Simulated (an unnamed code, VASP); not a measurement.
# What r²SCAN cost for Lu2YAs3

The system is a crystal of composition Lu2YAs3. A relaxation of cell and atoms at the r²SCAN+rVV10 level (6 atoms, 8×8×8 k mesh) needed 5.8 min in the unnamed code, on 2 threads of an Arm Neoverse V2.

Starting cell: 6 atoms, space group Immm, edges of 6.928 Å, angles of 146.5°, 131.8° and 60°, 22.61 Å³ per atom. Relaxation of cell and atoms, run with the unnamed code. Further output: fields on a grid. Settings: plane waves to 500 eV with PAW; an 8×8×8 k mesh; no spin polarisation. r²SCAN+rVV10 took 5.8 min on 2 threads of an Arm Neoverse V2. Result: relaxed volume 23.20 Å³/atom, no gap.

The cell is the same as at the start above. Single point with forces and stress, computed with VASP 6.6.1. Settings: plane waves to 600 eV with PAW (As, Lu, Y_sv); a 6×6×6 k mesh; no spin polarisation; PBEsol. Result: no gap, pressure 0.3 GPa, largest force 0.018 eV/Å.

The r²SCAN+rVV10 run was launched with `dft run input.yaml --threads 2 --pin off --max-ram 2211MiB --backend cpu --events-out ev --progress --plain --runs-dir out`.

Each time is the wall time of a single run on a host shared with other jobs, which makes it rough. The unnamed code was a development build of December 2026, and later builds may differ in speed. Results belong to these settings; their convergence is not shown here.
